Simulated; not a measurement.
# Timings for Hg13Cd3Te16: PBE, HSE06 and more

The system is a periodic cell of composition Hg13Cd3Te16. A run at the HSE06+SOC level (64 atoms, 1×1×1 k mesh) finished in 19 min, on one NVIDIA H100 GPU and 11 threads of an AMD EPYC 7R13 (Zen 3).

Cell: 64 atoms, edges of 13.012 Å, angles of 90°, 34.43 Å³ per atom. Single points with forces, populations and analysis of states, run with an electronic-structure code. Settings: a 1×1×1 k mesh. Each one ran with one NVIDIA H100 GPU and 11 threads of an AMD EPYC 7R13 (Zen 3).
- PBE (plane waves to 420 eV with PAW; no spin polarisation; also fields on a grid): 4.9 s; no gap, largest force 0.075 eV/Å
- r²SCAN (plane waves to 500 eV with PAW; no spin polarisation): 7.5 s; no gap, largest force 0.091 eV/Å
- HSE06+SOC (plane waves to 420 eV with fully relativistic PAW; noncollinear spin): 19 min; largest force 0.172 eV/Å

No ratio to PBE is drawn for r²SCAN or HSE06+SOC, since the runs differ in settings. At one k point in this cell, the results of HSE06+SOC may be off.

The HSE06+SOC run was launched with `dft run in.yaml --threads 11 --pin off --max-ram 154850MiB --runs-dir r --events-out ev --progress --plain --backend cuda --devices 0, --max-vram 75GiB`.

Times are wall-clock times, each measured once on a host shared with other jobs, which makes it rough. Other jobs may have used the GPU too. The program was a development build of December 2026, and later builds may differ in speed. With spin, its times can include a search for a lower state. The 1×1×1 mesh is coarse, and a denser one would cost more. Results belong to these settings; their convergence is not shown here.
